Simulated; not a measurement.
# Timings for CH3LiNSi: PBE, CCSD(T) and more

CH3LiNSi has 7 atoms, and is taken here as neutral and with spin multiplicity 2. A run at the CCSD(T)/def2-TZVPP level (165 basis functions) needed 1.8 min, on 2 threads of an Arm Neoverse V2. Every run below took under five minutes.

Neighbour distances: Si–N 1.57 Å, Li–N 1.76 Å, Li–C 2.39 Å, C–H 1.08 to 1.09 Å. Single points, run with an electronic-structure code. Settings: def2-TZVPP (165 functions); unrestricted. Each run used 2 threads of an Arm Neoverse V2.

| Method | Energy (hartree) | Correlation energy (hartree) | Wall time | Notes |
| --- | --- | --- | --- | --- |
| PBE-D4 | −391.37024 | – | 4.7 s |  |
| r²SCAN-D4 | −391.57299 | – | 11 s |  |
| B3LYP-D4 | −391.70092 | – | 4.2 s |  |
| PBE0-D4 | −391.40065 | – | 4.1 s |  |
| ωB97M-V | −391.59159 | – | 14 s |  |
| CCSD(T) | −391.00498 | −0.56262 | 1.8 min | 7 frozen orbitals |

No ratio to PBE-D4 is drawn for the higher levels, because of different settings or searches for a lower state.

The CCSD(T) run was launched with `dft run in.yaml --threads 2 --pin off --events-out ev --progress --plain --max-ram 4352MiB`.

Times are wall-clock times, each measured once on a host shared with other jobs, which makes it rough. The program was a development build of December 2026, and later builds may differ in speed. Unless noted, its times include a search for a lower state from other starts. Results belong to these settings; their convergence is not shown here.
